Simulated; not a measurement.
# The cost of calculations on LiGe64

The system is a supercell of composition LiGe64 with a charge of +2 per cell. A run at the r²SCAN level (65 atoms, 1×1×1 shifted k mesh) took 8.6 s, on one NVIDIA GB200 GPU and 8 threads of an Arm Neoverse V2. Every run below took under ten seconds.

Cell: 65 atoms, edges of 11.351 Å, angles of 90°, 22.50 Å³ per atom. Single point with forces, populations and analysis of states, run with an electronic-structure code. Settings: plane waves to 500 eV with PAW; a 1×1×1 shifted k mesh; spin-polarised; symmetry off. r²SCAN took 8.6 s on one NVIDIA GB200 GPU and 8 threads of an Arm Neoverse V2. Result: gap 0.07 eV, largest force 0.061 eV/Å, net moment 0.93 μB.

Starting cell: 65 atoms, edges of 11.351 Å, angles of 90°, 22.50 Å³ per atom. Its atoms' positions may differ from those above. Relaxation of the atoms, computed with an electronic-structure code. Further output: populations. Settings: plane waves to 420 eV with PAW; a 1×1×1 shifted k mesh; spin-polarised; symmetry off. PBEsol took 6.0 s on one NVIDIA GB200 GPU and 8 threads of an Arm Neoverse V2. Result: no gap, net moment 0.01 μB.

The r²SCAN run was launched with `dft run in.yaml --threads 8 --pin off --max-ram 118750MiB --runs-dir r --events-out ev --progress --plain --backend cuda --devices 0, --max-vram 170GiB`.

Each time is the wall time of a single run on a host shared with other jobs, which makes it rough. Other jobs may have used the GPU too. The times of the program are those of a development build of December 2026. With spin, its times can include a search for a lower state. Gaps lie between the cell's highest filled and lowest empty level on the k mesh. The 1×1×1 mesh is coarse, and a denser one would cost more. Some runs may not have reached the lowest state. Results belong to these settings; their convergence is not shown here.
